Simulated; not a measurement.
# Ge3C3N8: results and run times by method

The system is a crystal of composition Ge3C3N8. A run at the HSE06 level (14 atoms, 2×6×2 k mesh) needed 49 s, on one NVIDIA H100 GPU and 2 threads of an AMD EPYC 7R13 (Zen 3).

Cell: 14 atoms, space group Pm, edges of 7.297, 2.796 and 7.017 Å, angles of 90°, 112.4° and 90°, 9.45 Å³ per atom. Single points with forces, stress and bands on a path, computed with an electronic-structure code. Settings: no spin polarisation. Hardware for each run: one NVIDIA H100 GPU and 2 threads of an AMD EPYC 7R13 (Zen 3).
- PBE (plane waves to 420 eV with PAW; 4×10×4 mesh): 12 s; gap 0.02 eV, pressure 6.3 GPa, largest force 0.579 eV/Å
- r²SCAN (plane waves to 500 eV with PAW; 4×10×4 mesh): 9.0 s; gap 0.06 eV, pressure 0.0 GPa, largest force 0.008 eV/Å
- HSE06 (plane waves to 420 eV with PAW; 2×6×2 mesh): 49 s; gap 0.91 eV, pressure −2.8 GPa, largest force 0.271 eV/Å

No ratio to PBE is drawn for r²SCAN or HSE06, since the runs differ in settings.

Starting cell: 14 atoms, space group Pm, edges of 7.118, 2.819 and 8.076 Å, angles of 90°, 122.6° and 90°, 9.75 Å³ per atom. Relaxation of cell and atoms, run with an electronic-structure code. Settings: plane waves to 500 eV with PAW; a 4×8×4 k mesh; no spin polarisation. r²SCAN took 50 s on one NVIDIA H100 GPU and 2 threads of an AMD EPYC 7R13 (Zen 3). Result: relaxed volume 9.45 Å³/atom, gap 0.06 eV.

Each time is the wall time of a single run on a shared host, where other jobs can slow it. Other jobs may have used the GPU too. The times of the program are those of a development build of December 2026. Gaps are read on the k mesh, which can miss the band edges. The results hold for the settings shown, and need not be converged.
